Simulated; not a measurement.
# Timings for Be3Te2S: PBE and r²SCAN

The system is a crystal of composition Be3Te2S. A run at the r²SCAN level (6 atoms, 8×8×8 k mesh) took 39 s, on 2 threads of an Arm Neoverse V2. Every run below took under a minute.

Cell: 6 atoms, space group Imm2, edges of 6.613 Å, angles of 146.4°, 59.9° and 132°, 19.65 Å³ per atom. Single points with forces, stress and bands on a path, run with an electronic-structure code. Settings: an 8×8×8 k mesh; no spin polarisation. Each run used 2 threads of an Arm Neoverse V2.

| Method | Basis | Gap (eV) | Pressure (GPa) | Largest force (eV/Å) | Wall time |
| --- | --- | --- | --- | --- | --- |
| PBE | PAW, 420 eV | 1.72 | 0.2 | 0.031 | 17 s |
| r²SCAN | PAW, 500 eV | 2.08 | 0.0 | 0.004 | 39 s |

No cost ratio is given, since the runs differ in settings.

The r²SCAN run was launched with `dft run input.yaml --threads 2 --pin off --max-ram 3686MiB --backend cpu --events-out ev --progress --plain --runs-dir out`.

Times are wall-clock times, each measured once on a host shared with other jobs, which makes it rough. The times of the program are those of a development build of December 2026. Gaps are read on the k mesh, which can miss the band edges. The results hold for the settings shown, and need not be converged.
